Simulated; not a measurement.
# The cost of calculations on CInOSi

CInOSi (SMILES [O]1[C]2=[Si][In]12) has 4 atoms, and is taken here as neutral and with spin multiplicity 2. A run at the r²SCAN-D4/def2-SVP level (72 basis functions) finished in 3.3 s, on 1 thread of an Intel Xeon 6975P-C (Granite Rapids). Every run below took under a minute.

Neighbour distances include: In–Si 2.94 Å, In–O 2.29 Å, In–C 2.49 Å, Si–C 1.77 Å. Single points, run with an electronic-structure code. Settings: unrestricted. Hardware for each run: 1 thread of an Intel Xeon 6975P-C (Granite Rapids).

| Method | Basis | Energy (hartree) | Wall time | Notes |
| --- | --- | --- | --- | --- |
| r²SCAN-D4 | def2-SVP (72 functions) | −592.71576 | 3.3 s | no search from other starts; core potential |
| HF | STO-3G (46 functions) | −6079.59420 | 9.9 s |  |

No cost ratio is given, since the runs differ in settings. ⟨S²⟩ of the unrestricted determinant reaches 1.39, against 0.75 for a pure spin state.

The r²SCAN-D4/def2-SVP run was launched with `dft run input.yaml --threads 1 --pin off --max-ram 2610MiB --events-out events.jsonl --progress --plain --runs-dir runs`.

Each time is the wall time of a single run on a shared host, where other jobs can slow it. The times of the program are those of a development build of December 2026. Unless noted, its times include a search for a lower state from other starts. Results belong to these settings; their convergence is not shown here.
